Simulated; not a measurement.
How long does HSE06 take for CuSbSe2?

The system is a crystal of composition CuSbSe2. A run at the HSE06 level (16 atoms, 2×4×2 k mesh) took 3.8 min, on one NVIDIA H100 GPU and 2 threads of an AMD EPYC 7R13 (Zen 3).

Cell: 16 atoms, space group Pnma, edges of 6.347, 3.972 and 14.912 Å, angles of 90°, 23.49 Å³ per atom. Single points with forces, stress and bands on a path, computed with an electronic-structure code. Settings: no spin polarisation. Each one ran with one NVIDIA H100 GPU and 2 threads of an AMD EPYC 7R13 (Zen 3).

Method  Basis        k mesh  Gap (eV)  Pressure (GPa)  Largest force (eV/Å)  Wall time  Notes
PBE     PAW, 420 eV  4×6×2   0.56      2.7             0.283                 15 s
r²SCAN  PAW, 500 eV  4×6×2   0.76      1.0             0.032                 12 s
HSE06   PAW, 420 eV  2×4×2   1.27      0.9             0.510                 3.8 min    also fields on a grid
PBE0    PAW, 420 eV  2×4×2   1.91      0.8             0.542                 6.3 min

No ratio to PBE is drawn for r²SCAN, HSE06 or PBE0, since the runs differ in settings.

Starting cell: 16 atoms, space group Pnma, edges of 6.325, 3.972 and 14.710 Å, angles of 90°, 23.10 Å³ per atom. Relaxations of cell and atoms, computed with an electronic-structure code. Settings: a 6×10×4 k mesh; no spin polarisation. Hardware for each run: 8 threads of an Arm Neoverse V2.

Method  Basis        Relaxed volume (Å³/atom)  Gap (eV)  Wall time
PBE     PAW, 420 eV  24.58                     0.56      7.4 min
r²SCAN  PAW, 500 eV  24.05                     0.73      13 min

No ratio is drawn from the two times, since the runs differ in settings.

The r²SCAN (relaxation) run was launched with:
    dft run input.yaml --threads 8 --pin off --max-ram 22528MiB --backend cpu --events-out ev --progress --plain --runs-dir out

Each time is the wall time of a single run on a host shared with other jobs, which makes it rough. Other jobs may have used the GPU too. The program was a development build of December 2026, and later builds may differ in speed. Gaps are read on the k mesh, which can miss the band edges. The results hold for the settings shown, and need not be converged.
